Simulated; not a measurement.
# Timings for CH6BGeLi: HF and r²SCAN

CH6BGeLi has 10 atoms, and is taken here as neutral and with spin multiplicity 1. A run at the r²SCAN-D4/def2-SVP level (99 basis functions) took 3.3 s, on 2 threads of an Arm Neoverse V1. Every run below took under ten seconds.

Neighbour distances include: B–Ge 2.03 Å, Li–Ge 2.66 Å, B–C 1.57 Å, Li–B 2.56 Å. Single points, run with an electronic-structure code. Hardware for each run: 2 threads of an Arm Neoverse V1.

| Method | Basis | Energy (hartree) | Wall time | Notes |
| --- | --- | --- | --- | --- |
| r²SCAN-D4 | def2-SVP (99 functions) | −2150.59313 | 3.3 s | no search from other starts |
| HF | STO-3G (39 functions) | −2124.24264 | 0.20 s |  |

No ratio is drawn from the two times, since the runs differ in settings.

The r²SCAN-D4/def2-SVP run was launched with `dft run input.yaml --threads 2 --pin off --max-ram 4350MiB --events-out events.jsonl --progress --plain --runs-dir runs`.

Times are wall-clock times, each measured once on a shared host, where other jobs can slow it. The times of the program are those of a development build of December 2026. Unless noted, its times include a search for a lower state from other starts. Results belong to these settings; their convergence is not shown here.
